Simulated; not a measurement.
# The cost of calculations on B31SbN32

The system is a supercell of composition B31SbN32. A run at the HSE06 level (64 atoms, 1×1×1 shifted k mesh) needed 50 s, on 7 threads of an Arm Neoverse V2. Every run below took under a minute.

Starting cell: 64 atoms, edges of 7.212 Å, angles of 90°, 5.86 Å³ per atom. Relaxation of the atoms, computed with an electronic-structure code. Further output: populations. Settings: plane waves to 420 eV with PAW; a 1×1×1 shifted k mesh; no spin polarisation; symmetry off. PBEsol took 23 s on 7 threads of an Arm Neoverse V2. Result: gap 1.62 eV.

Cell: 64 atoms, edges of 7.212 Å, angles of 90°, 5.86 Å³ per atom. Its atoms' positions may differ from those above. Single point with forces, populations and analysis of states, computed with an electronic-structure code. Settings: plane waves to 420 eV with PAW; a 1×1×1 shifted k mesh; no spin polarisation; symmetry off. HSE06 took 50 s on 7 threads of an Arm Neoverse V2. Result: gap 2.56 eV, largest force 0.357 eV/Å.

The HSE06 run was launched with `dft run in.yaml --threads 7 --pin off --max-ram 13300MiB --runs-dir r --events-out ev --progress --plain`.

Times are wall-clock times, each measured once on a host shared with other jobs, which makes it rough. The program was a development build of December 2026, and later builds may differ in speed. Gaps lie between the cell's highest filled and lowest empty level on the k mesh. The 1×1×1 mesh is coarse, and a denser one would cost more. The results hold for the settings shown, and need not be converged.
